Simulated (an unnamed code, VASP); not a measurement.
# The cost of calculations on Ga8Sb7As

The system is a periodic cell of composition Ga8Sb7As. A run at the r²SCAN level (64 atoms, 1×1×1 shifted k mesh) finished in 11 s in the unnamed code, on one NVIDIA H100 GPU and 4 threads of an AMD EPYC 7R13 (Zen 3).

Cell: 64 atoms, space group P1, edges of 12.111 Å, angles of 90°, 27.75 Å³ per atom. Single point with forces, populations and analysis of states, computed with the unnamed code. Settings: plane waves to 500 eV with PAW; a 1×1×1 shifted k mesh; no spin polarisation; symmetry off. r²SCAN took 11 s on one NVIDIA H100 GPU and 4 threads of an AMD EPYC 7R13 (Zen 3). Result: gap 1.06 eV, largest force 0.040 eV/Å.

The cell is the same as above. Single point with forces and stress, run with VASP 6.6.1. Settings: plane waves to 500 eV with PAW (As, Ga_d, Sb); a 1×1×1 shifted k mesh; no spin polarisation; symmetry off; PBEsol. Result: gap 0.68 eV, pressure 0.1 GPa, largest force 0.031 eV/Å.

A busy host probably lengthened the run of PBEsol.

The r²SCAN run was launched with `dft run in.yaml --threads 4 --pin off --max-ram 42750MiB --runs-dir r --events-out ev --progress --plain --backend cuda --devices 0, --max-vram 37GiB`.

Times are wall-clock times, each measured once on a host shared with other jobs, which makes it rough. Other jobs may have used the GPU too. The times of the unnamed code are those of a development build of December 2026. Gaps are read on the k mesh, which can miss the band edges. Results belong to these settings; their convergence is not shown here.
